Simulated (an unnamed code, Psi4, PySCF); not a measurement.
# WF6: results and run times by method

WF6 (SMILES [F][W]([F])([F])([F])([F])[F]) has 7 atoms, and is taken here as neutral and with spin multiplicity 1. A run at the CCSD(T)/def2-TZVPP level (242 basis functions) took 26 s in the unnamed code, on one NVIDIA H100 GPU and 2 threads of an AMD EPYC 7R13 (Zen 3).

Neighbour distances: W–F 1.83 Å. Single points, run with the unnamed code. Settings: core potential.

| Method | Basis | Energy (hartree) | Correlation energy (hartree) | HOMO–LUMO gap (eV) | Wall time | Hardware | Notes |
| --- | --- | --- | --- | --- | --- | --- | --- |
| LDA | def2-TZVPP (242 functions) | −662.88149 | – | 5.64 | 2.2 s | 2 threads, AMD EPYC 7R13 (Zen 3) |  |
| BLYP-D4 | def2-TZVPP (242 functions) | −666.72271 | – | 5.62 | 3.0 s | 2 threads, AMD EPYC 7R13 (Zen 3) |  |
| B97M-V | def2-TZVPP (242 functions) | −666.53352 | – | 6.25 | 13 s | 2 threads, AMD EPYC 7R13 (Zen 3) |  |
| r²SCAN-D4 | def2-TZVPP (242 functions) | −666.55750 | – | 6.11 | 7.5 s | 2 threads, AMD EPYC 7R13 (Zen 3) | also forces |
| CAM-B3LYP-D4 | def2-TZVPP (242 functions) | −666.56226 | – | 10.96 | 6.5 s | 2 threads, AMD EPYC 7R13 (Zen 3) |  |
| HSE06-D4 | def2-TZVPP (242 functions) | −666.12786 | – | 7.51 | 6.0 s | 2 threads, AMD EPYC 7R13 (Zen 3) |  |
| PBE0-D4 | def2-TZVPP (242 functions) | −666.15245 | – | 8.30 | 5.5 s | 2 threads, AMD EPYC 7R13 (Zen 3) |  |
| PBE-QIDH | def2-TZVPP (242 functions) | −665.97174 | – | – | 11 s | 2 threads, AMD EPYC 7R13 (Zen 3) | 6 frozen orbitals |
| MP2 | def2-QZVPP (423 functions) | −665.77901 | −2.20679 | – | 20 s | 1 × NVIDIA H100 + 2 threads, AMD EPYC 7R13 (Zen 3) | 6 frozen orbitals |
| RPA@PBE | def2-TZVPP (242 functions) | −666.31118 | −2.92105 | – | 13 s | 2 threads, AMD EPYC 7R13 (Zen 3) | 6 frozen orbitals |
| CCSD(T) | def2-TZVPP (242 functions) | −665.57876 | −2.03651 | – | 26 s | 1 × NVIDIA H100 + 2 threads, AMD EPYC 7R13 (Zen 3) | 6 frozen orbitals |

At the same numerical settings on the same kind of machine, PBE0-D4/def2-TZVPP took about 2.6 times as long as LDA/def2-TZVPP, PBE-QIDH/def2-TZVPP about 5.1 times and RPA@PBE/def2-TZVPP about 6.0 times. No ratio to LDA/def2-TZVPP is drawn for r²SCAN-D4/def2-TZVPP, MP2/def2-QZVPP or CCSD(T)/def2-TZVPP, since the runs differ in hardware or settings. A busy host probably lengthened the runs of MP2/def2-QZVPP and CCSD(T)/def2-TZVPP.

Neighbour distances: W–F 1.83 Å. Single points, computed with Psi4 1.11. Settings: def2-SVP (116 functions); core potential.

| Method | Energy (hartree) | Correlation energy (hartree) | HOMO–LUMO gap (eV) | Hardware | Notes |
| --- | --- | --- | --- | --- | --- |
| revPBE | −665.84433 | – | 5.46 | 1 thread, Intel Xeon 6975P-C (Granite Rapids) |  |
| r²SCAN | −665.77239 | – | 5.90 | 1 thread, Intel Xeon 6975P-C (Granite Rapids) |  |
| HF | −662.72695 | – | 16.82 | 1 thread, Intel Xeon Platinum 8488C (Sapphire Rapids) |  |
| PBE0 | −665.37366 | – | 8.08 | 1 thread, Intel Xeon 6975P-C (Granite Rapids) | also forces |
| DSD-PBEP86 | −664.75871 | – | – | 1 thread, AMD EPYC 9R45 (Zen 5) | 6 frozen orbitals; density fitting for correlation |
| MP2 | −664.23096 | −1.50401 | – | 1 thread, Intel Xeon Platinum 8488C (Sapphire Rapids) | 6 frozen orbitals |
| MP3 | −664.15193 | −1.42498 | – | 1 thread, AMD EPYC 9R45 (Zen 5) | 6 frozen orbitals |

Neighbour distances: W–F 1.83 Å. Single points, computed with PySCF 2.14.0. Settings: density fitting; core potential. Each run used 4 threads of an Intel Xeon Platinum 8375C (Ice Lake).

| Method | Basis | Energy (hartree) | Correlation energy (hartree) | HOMO–LUMO gap (eV) | Notes |
| --- | --- | --- | --- | --- | --- |
| PBE-D4 | def2-TZVPP (242 functions) | −666.24444 | – | 5.63 |  |
| r²SCAN-D4 | def2-TZVPP (242 functions) | −666.55747 | – | 6.11 |  |
| PBE0-D4 | def2-TZVPP (242 functions) | −666.15251 | – | 8.30 |  |
| B2PLYP | def2-TZVPP (242 functions) | −666.30747 | – | – | 6 frozen orbitals |
| MP2 | def2-TZVPP (242 functions) | −665.54582 | −2.00366 | – | 6 frozen orbitals |
| CCSD(T) | def2-SVP (116 functions) | −664.23821 | −1.51175 | – | 6 frozen orbitals |

The CCSD(T)/def2-TZVPP run was launched with `dft run in.yaml --threads 2 --pin off --events-out ev --progress --plain --max-ram 32768MiB --backend cuda --devices 0, --max-vram 18GiB`.

Times are wall-clock times, each measured once on a shared host, where other jobs can slow it. Other jobs may have used the GPU too. The unnamed code was a development build of December 2026, and later builds may differ in speed. Unless noted, its times include a search for a lower state from other starts. Results belong to these settings; their convergence is not shown here.
